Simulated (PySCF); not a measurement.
# TiCl2F2: results and run times by method

The system is TiCl2F2 in a periodic box. A run at the G₀W₀@PBE0 level (5 atoms, 1×1×1 k mesh) finished in 28 s in PySCF, on 2 threads of an Arm Neoverse V1, building on an earlier run. Every run below took under a minute.

Cell: 5 atoms, edges of 13.000, 13.000 and 12.000 Å, angles of 90°. Single points, computed with PySCF 2.14.0. Settings: Gaussian basis def2-svp (all-electron); a 1×1×1 k mesh; no spin polarisation; integrals read from an earlier run. Each run used 2 threads of an Arm Neoverse V1.
- RPA@PBE (17 frozen bands; time includes a second solve with a finite-size correction): 38 s; correlation energy −7.829 eV/atom
- G₀W₀@PBE0 (17 frozen bands): 28 s; gap 10.20 eV

No cost ratio is given, because of a start from an earlier run. The 10.20 eV of G₀W₀@PBE0 is a quasiparticle gap; its starting point has 6.12 eV.

The G₀W₀@PBE0 run was launched with `OMP_NUM_THREADS=2 python -u run.py > log`.

Each time is the wall time of a single run on a shared host, where other jobs can slow it. Gaps lie between the cell's highest filled and lowest empty level on the k mesh. The results hold for the settings shown, and need not be converged.
